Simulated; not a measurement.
# Timings for ThAs: PBE, HSE06 and more

The system is a crystal of composition ThAs. A run at the HSE06 level (4 atoms, 6×6×4 k mesh) finished in 1.9 min, on 2 threads of an AMD EPYC 9R45 (Zen 5). Every run below took under five minutes.

Cell: 4 atoms, space group P4_2/mmc, edges of 4.310, 4.310 and 7.677 Å, angles of 90°, 35.64 Å³ per atom. Single points with forces, stress, populations and fields on a grid, computed with an electronic-structure code. Settings: no spin polarisation. Each run used 2 threads of an AMD EPYC 9R45 (Zen 5).
- PBE (plane waves to 420 eV with PAW; 8×8×6 mesh; also bands on a path, DOS and Bader charges): 27 s; no gap, pressure 0.0 GPa
- r²SCAN (plane waves to 500 eV with PAW; 8×8×6 mesh): 11 s; no gap, pressure 0.1 GPa
- HSE06 (plane waves to 420 eV with PAW; 6×6×4 mesh): 1.9 min; no gap, pressure −0.1 GPa

No ratio to PBE is drawn for r²SCAN or HSE06, since the runs differ in settings.

The HSE06 run was launched with `dft run input.yaml --threads 2 --pin off --max-ram 3072MiB --backend cpu --events-out ev --progress --plain --runs-dir out`.

Times are wall-clock times, each measured once on a host shared with other jobs, which makes it rough. The program was a development build of December 2026, and later builds may differ in speed. Results belong to these settings; their convergence is not shown here.
